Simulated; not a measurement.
Cu6Al: results and run times by method

The system is a crystal of composition Cu6Al. A run at the r²SCAN level (14 atoms, 6×6×8 k mesh) took 65 s, on 1 thread of an Intel Xeon 6975P-C (Granite Rapids). Every run below took under five minutes.

Cell: 14 atoms, space group P6_3/m, edges of 6.845, 6.845 and 4.233 Å, angles of 90°, 90° and 120°, 12.27 Å³ per atom. Single points with forces and stress, computed with an electronic-structure code. Settings: a 6×6×8 k mesh; no spin polarisation. Each run used 1 thread of an Intel Xeon 6975P-C (Granite Rapids).

Method  Basis        Gap (eV)  Pressure (GPa)  Largest force (eV/Å)  Wall time  Notes
PBE     PAW, 420 eV  none      0.0             0.006                 2.3 min    also bands on a path, DOS, populations and fields on a grid
r²SCAN  PAW, 500 eV  none      −5.6            0.025                 65 s

No ratio is drawn from the two times, since the runs differ in settings.

The r²SCAN run was launched with:
    dft run input.yaml --threads 1 --pin off --max-ram 2560MiB --backend cpu --events-out ev --progress --plain --runs-dir out

Each time is the wall time of a single run on a shared host, where other jobs can slow it. The times of the program are those of a development build of December 2026. Results belong to these settings; their convergence is not shown here.
